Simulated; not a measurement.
# C3H3N3S at 3 levels of theory: results, times and hardware

C3H3N3S (SMILES N=Cc1nncs1) has 10 atoms, and is taken here as neutral and with spin multiplicity 1. A run at the CCSD(T)/def2-SVP level (117 basis functions) took 19 s, on 2 threads of an Intel Xeon at 2.7 GHz. Every run below took under a minute.

Neighbour distances include: C–S 1.74 to 1.76 Å, N–N 1.35 Å, C–N 1.28 to 1.32 Å, C–C 1.46 Å. Single points, computed with an electronic-structure code. Each run used 2 threads of an Intel Xeon at 2.7 GHz.

| Method | Basis | Energy (hartree) | Correlation energy (hartree) | Wall time | Notes |
| --- | --- | --- | --- | --- | --- |
| MP2 | def2-TZVPP (270 functions) | −677.51878 | −1.24230 | 13 s | 11 frozen orbitals |
| CCSD(T) | def2-SVP (117 functions) | −676.89722 | −1.08607 | 19 s | 11 frozen orbitals |

No cost ratio is given, since the runs differ in settings.

Another geometry was used too. Neighbour distances include: C–S 1.73 to 1.75 Å, N–N 1.31 Å, C–N 1.26 to 1.29 Å, C–C 1.44 Å. Single point, run with an electronic-structure code. Settings: def2-SVP (117 functions); no search from other starts. r²SCAN-D4 took 2.3 s on 2 threads of an Intel Xeon at 2.7 GHz. Result: energy −678.00509 hartree.

The CCSD(T)/def2-SVP run was launched with `dft run input.yaml --threads 2 --pin off --max-ram 4350MiB --events-out events.jsonl --progress --plain --runs-dir runs`.

Each time is the wall time of a single run on a host shared with other jobs, which makes it rough. The times of the program are those of a development build of December 2026. Unless noted, its times include a search for a lower state from other starts. The results hold for the settings shown, and need not be converged.
